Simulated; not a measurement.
The cost of calculations on CH6N2O2

CH6N2O2 has 11 atoms, and is taken here as neutral and with spin multiplicity 1. A run at the CCSD(T)/def2-TZVPP level (239 basis functions) needed 3.2 min, on 4 threads of an Arm Neoverse V1. Every run below took under five minutes.

Neighbour distances: C–O 1.22 to 1.35 Å, C–N 1.34 Å, O–H 0.96 Å, N–H 1.00 to 1.02 Å. No bond of normal length joins NH3 and CH3NO2, which come within 1.98 Å. The geometry need not be a minimum. Single points, computed with an electronic-structure code. Hardware for each run: 4 threads of an Arm Neoverse V1.

Method     Basis                       Energy (hartree)  Correlation energy (hartree)  HOMO–LUMO gap (eV)  Wall time  Notes
LDA        def2-TZVPP (239 functions)  −299.51589        –                             –                   1.2 s
PBE-D4     def2-TZVPP (239 functions)  −301.52163        –                             –                   2.0 s
B97M-V     def2-TZVPP (239 functions)  −301.78487        –                             –                   8.0 s
r²SCAN-D4  def2-TZVPP (239 functions)  −301.69677        –                             –                   3.7 s
HF         STO-3G (31 functions)       −296.01057        –                             –                   0.10 s
B3LYP-D4   def2-TZVPP (239 functions)  −301.86687        –                             –                   2.7 s
PBE0-D4    def2-TZVPP (239 functions)  −301.52411        –                             8.77                3.4 s
ωB97M-V    def2-TZVPP (239 functions)  −301.74644        –                             –                   8.0 s
PBE-QIDH   def2-TZVPP (239 functions)  −301.47604        –                             –                   5.5 s      5 frozen orbitals
MP2        def2-QZVPP (465 functions)  −301.33227        −1.15277                      –                   35 s       5 frozen orbitals
RPA@PBE    def2-TZVPP (239 functions)  −301.77001        −1.66281                      –                   7.0 s      5 frozen orbitals
CCSD(T)    def2-TZVPP (239 functions)  −301.29929        −1.13365                      –                   3.2 min    5 frozen orbitals

On like hardware and at like settings, PBE-QIDH/def2-TZVPP took about 2.8 times as long as PBE-D4/def2-TZVPP, RPA@PBE/def2-TZVPP about 3.6 times and CCSD(T)/def2-TZVPP about 99 times. No ratio to PBE-D4/def2-TZVPP is drawn for MP2/def2-QZVPP, since the runs differ in settings.

The CCSD(T)/def2-TZVPP run was launched with:
    dft run in.yaml --threads 4 --pin off --events-out ev --progress --plain --max-ram 9574MiB

Each time is the wall time of a single run on a shared host, where other jobs can slow it. The program was a development build of December 2026, and later builds may differ in speed. Unless noted, its times include a search for a lower state from other starts. Results belong to these settings; their convergence is not shown here.
